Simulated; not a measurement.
# The cost of calculations on BeGaBSi

BeGaBSi has 4 atoms, and is taken here as neutral and with spin multiplicity 1. A run at the r²SCAN-D4/def2-SVP level (73 basis functions) finished in 4.5 s, on 1 thread of an Arm Neoverse N1.

Neighbour distances: Ga–Si 2.46 Å, B–Si 1.81 Å, Be–B 1.64 Å. Single points, computed with an electronic-structure code. Hardware for each run: 1 thread of an Arm Neoverse N1.
- r²SCAN-D4 (def2-SVP, 73 functions; no search from other starts): 4.5 s; energy −2253.31267 hartree
- HF (STO-3G, 37 functions): 23 s; energy −2224.91684 hartree

No cost ratio is given, since the runs differ in settings.

The r²SCAN-D4/def2-SVP run was launched with `dft run input.yaml --threads 1 --pin off --max-ram 2610MiB --events-out events.jsonl --progress --plain --runs-dir runs`.

Times are wall-clock times, each measured once on a host shared with other jobs, which makes it rough. The times of the program are those of a development build of December 2026. Unless noted, its times include a search for a lower state from other starts. The results hold for the settings shown, and need not be converged.
